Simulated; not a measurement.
# The cost of calculations on MgTa2O6

The system is a crystal of composition MgTa2O6. A relaxation of cell and atoms at the r²SCAN level (18 atoms, 4×4×2 k mesh) finished in 2.3 min, on 1 thread of an Intel Xeon Platinum 8375C (Ice Lake). Every run below took under five minutes.

Starting cell: 18 atoms, space group P4_2/mnm, edges of 4.770, 4.770 and 9.250 Å, angles of 90°, 11.69 Å³ per atom. Relaxations of cell and atoms, computed with an electronic-structure code. Settings: a 4×4×2 k mesh; no spin polarisation.

| Method | Basis | Relaxed volume (Å³/atom) | Gap (eV) | Wall time | Hardware |
| --- | --- | --- | --- | --- | --- |
| PBE | PAW, 420 eV | 11.70 | 2.91 | 39 s | 1 thread, Arm Neoverse V2 |
| r²SCAN | PAW, 500 eV | 11.39 | 3.40 | 2.3 min | 1 thread, Intel Xeon Platinum 8375C (Ice Lake) |

No ratio is drawn from the two times, since the runs differ in hardware and settings.

The r²SCAN run was launched with `dft run input.yaml --threads 1 --pin off --max-ram 2560MiB --backend cpu --events-out ev --progress --plain --runs-dir out`.

Times are wall-clock times, each measured once on a host shared with other jobs, which makes it rough. The times of the program are those of a development build of December 2026. Gaps are read on the k mesh, which can miss the band edges. The results hold for the settings shown, and need not be converged.
